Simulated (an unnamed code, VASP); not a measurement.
The cost of calculations on PbSnP2

The system is a crystal of composition PbSnP2. A relaxation of cell and atoms at the r²SCAN+rVV10 level (8 atoms, 4×4×4 k mesh) needed 3.8 min in the unnamed code, on 4 threads of an Arm Neoverse V2.

Starting cell: 8 atoms, space group Cc, edges of 5.861, 5.861 and 6.271 Å, angles of 101.8°, 101.8° and 63.9°, 23.48 Å³ per atom. Relaxation of cell and atoms, computed with the unnamed code. Further output: fields on a grid. Settings: plane waves to 500 eV with PAW; a 4×4×4 k mesh; no spin polarisation. r²SCAN+rVV10 took 3.8 min on 4 threads of an Arm Neoverse V2. Result: relaxed volume 24.12 Å³/atom, no gap.

The cell is the same as at the start above. Single point with forces and stress, computed with VASP 6.6.1. Settings: plane waves to 500 eV with PAW (P, Pb_d, Sn_d); a 4×4×4 k mesh; no spin polarisation; PBEsol. Result: no gap, pressure 0.0 GPa, largest force 0.022 eV/Å.

The r²SCAN+rVV10 run was launched with:
    dft run input.yaml --threads 4 --pin off --max-ram 4608MiB --backend cpu --events-out ev --progress --plain --runs-dir out

Each time is the wall time of a single run on a shared host, where other jobs can slow it. The unnamed code was a development build of December 2026, and later builds may differ in speed. The results hold for the settings shown, and need not be converged.
